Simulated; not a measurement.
# The cost of calculations on C3H5KZn

C3H5KZn has 10 atoms, and is taken here as neutral and with spin multiplicity 1. A run at the r²SCAN-D4/def2-SVP level (122 basis functions) needed 3.9 s, on 2 threads of an Arm Neoverse V1. Every run below took under ten seconds.

Neighbour distances include: K–Zn 2.82 Å, Zn–C 2.45 Å, K–C 2.84 to 3.15 Å, C–C 1.39 Å. Single points, run with an electronic-structure code. Hardware for each run: 2 threads of an Arm Neoverse V1.

| Method | Basis | Energy (hartree) | Wall time | Notes |
| --- | --- | --- | --- | --- |
| r²SCAN-D4 | def2-SVP (122 functions) | −2496.03052 | 3.9 s | no search from other starts |
| HF | STO-3G (51 functions) | −2465.34726 | 1.4 s |  |

No ratio is drawn from the two times, since the runs differ in settings.

The r²SCAN-D4/def2-SVP run was launched with `dft run input.yaml --threads 2 --pin off --max-ram 4350MiB --events-out events.jsonl --progress --plain --runs-dir runs`.

Times are wall-clock times, each measured once on a shared host, where other jobs can slow it. The program was a development build of December 2026, and later builds may differ in speed. Unless noted, its times include a search for a lower state from other starts. Results belong to these settings; their convergence is not shown here.
